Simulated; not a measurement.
# What PBE and CCSD(T) cost for AlSiH5S

AlSiH5S has 8 atoms, and is taken here as neutral and with spin multiplicity 1. A run at the CCSD(T)/def2-TZVPP level (196 basis functions) finished in 32 s, on 2 threads of an Arm Neoverse V2. Every run below took under a minute.

Neighbour distances include: Si–S 2.29 Å, Al–Si 2.32 Å, S–H 1.36 Å, Al–H 1.60 Å. No bond of normal length joins AlSiH3S and H2, which come within 2.29 Å. Single points, run with an electronic-structure code. Settings: def2-TZVPP (196 functions). Each run used 2 threads of an Arm Neoverse V2.
- PBE-D4: 2.0 s; energy −932.57162 hartree
- r²SCAN-D4: 4.4 s; energy −932.93659 hartree
- B3LYP-D4: 2.7 s; energy −933.09790 hartree
- PBE0-D4: 3.0 s; energy −932.64737 hartree, HOMO–LUMO gap 3.39 eV
- ωB97M-V: 10 s; energy −932.93741 hartree
- CCSD(T) (15 frozen orbitals): 32 s; energy −931.65362 hartree, correlation energy −0.49085 hartree

On like hardware and at like settings, r²SCAN-D4 took about 2.2 times as long as PBE-D4, ωB97M-V about 5.0 times and CCSD(T) about 16 times.

The CCSD(T) run was launched with `dft run in.yaml --threads 2 --pin off --events-out ev --progress --plain --max-ram 4352MiB`.

Times are wall-clock times, each measured once on a shared host, where other jobs can slow it. The program was a development build of December 2026, and later builds may differ in speed. Unless noted, its times include a search for a lower state from other starts. Results belong to these settings; their convergence is not shown here.
